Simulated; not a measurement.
# How long does PBE0 take for AgBr2?

AgBr2 has 3 atoms, and is taken here with a charge of +1 and with spin multiplicity 1. A run at the PBE0-D4/def2-TZVP level (136 basis functions) finished in 11 s, on 4 threads of an Arm Neoverse V1, building on an earlier run.

Neighbour distances: Ag–Br 2.43 Å. Single points, computed with an electronic-structure code. Settings: def2-TZVP (136 functions); no search from other starts; core potential; started from an earlier run. Hardware for each run: 4 threads of an Arm Neoverse V1.
- PBE-D4: 6.0 s; energy −5294.21728 hartree
- r²SCAN-D4: 15 s; energy −5294.98132 hartree
- PBE0-D4: 11 s; energy −5294.34230 hartree, HOMO–LUMO gap 1.11 eV

No ratio to PBE-D4 is drawn for r²SCAN-D4 or PBE0-D4, because of a start from an earlier run.

The PBE0-D4 run was launched with `dft run in.yaml --threads 4 --pin off --events-out ev --progress --plain --max-ram 3916MiB`.

Times are wall-clock times, each measured once on a host shared with other jobs, which makes it rough. The program was a development build of December 2026, and later builds may differ in speed. Results belong to these settings; their convergence is not shown here.
